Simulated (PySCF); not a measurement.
# How long does ωB97X-D take for C6H13BO3?

C6H13BO3 (SMILES OB(O)C1CCCCCO1) has 23 atoms, and is taken here as neutral and with spin multiplicity 1. An NMR calculation at the ωB97X-D/def2-SVP level (205 basis functions) needed 41 s in PySCF, on 1 thread of an Intel Xeon Platinum 8581C (Emerald Rapids). Every run below took under a minute.

Neighbour distances include: C–O 1.41 to 1.43 Å, B–O 1.36 to 1.37 Å, C–C 1.53 to 1.54 Å, B–C 1.60 Å. NMR calculation, computed with PySCF 2.14.0 (with in-house routines). Settings: def2-SVP (205 functions); density fitting. ωB97X-D took 41 s on 1 thread of an Intel Xeon Platinum 8581C (Emerald Rapids). Result: mean C shielding 151.4 ppm, mean H shielding 29.42 ppm, HOMO–LUMO gap 12.47 eV.

Another geometry was used too. Neighbour distances include: C–O 1.41 to 1.44 Å, B–O 1.35 Å, C–C 1.53 to 1.54 Å, B–C 1.62 Å. NMR calculation with field gradients and fields on a grid, computed with PySCF 2.14.0 (with in-house routines). Settings: 6-31G* (166 functions); density fitting. KT2 took 48 s on 1 thread of an Intel Xeon Platinum 8581C (Emerald Rapids). Result: mean C shielding 150.3 ppm, mean H shielding 29.64 ppm, HOMO–LUMO gap 6.27 eV.

Each time is the wall time of a single run on a shared host, where other jobs can slow it. The results hold for the settings shown, and need not be converged.
